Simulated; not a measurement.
# How long does CCSD(T) take for CH2F?

CH2F has 4 atoms, and is taken here with a charge of +1 and with spin multiplicity 1. A run at the CCSD(T)/def2-TZVPP level (90 basis functions) finished in 0.95 s, on 2 threads of an Arm Neoverse V2. Every run below took under ten seconds.

Neighbour distances: C–F 1.56 Å, F–H 0.96 Å, C–H 1.12 Å. Single points, computed with an electronic-structure code. Settings: def2-TZVPP (90 functions). Hardware for each run: 2 threads of an Arm Neoverse V2.
- PBE-D4: 0.40 s; energy −138.50692 hartree
- r²SCAN-D4: 0.86 s; energy −138.58404 hartree
- B3LYP-D4: 0.45 s; energy −138.66042 hartree
- PBE0-D4: 0.40 s; energy −138.50777 hartree, HOMO–LUMO gap 4.97 eV
- ωB97M-V: 1.4 s; energy −138.61666 hartree
- CCSD(T) (2 frozen orbitals): 0.95 s; energy −138.43065 hartree, correlation energy −0.41360 hartree

No ratio to PBE-D4 is drawn for the higher levels, because of a very short run.

The CCSD(T) run was launched with `dft run in.yaml --threads 2 --pin off --events-out ev --progress --plain --max-ram 4352MiB`.

Each time is the wall time of a single run on a host shared with other jobs, which makes it rough. The times of the program are those of a development build of December 2026. Unless noted, its times include a search for a lower state from other starts. The results hold for the settings shown, and need not be converged.
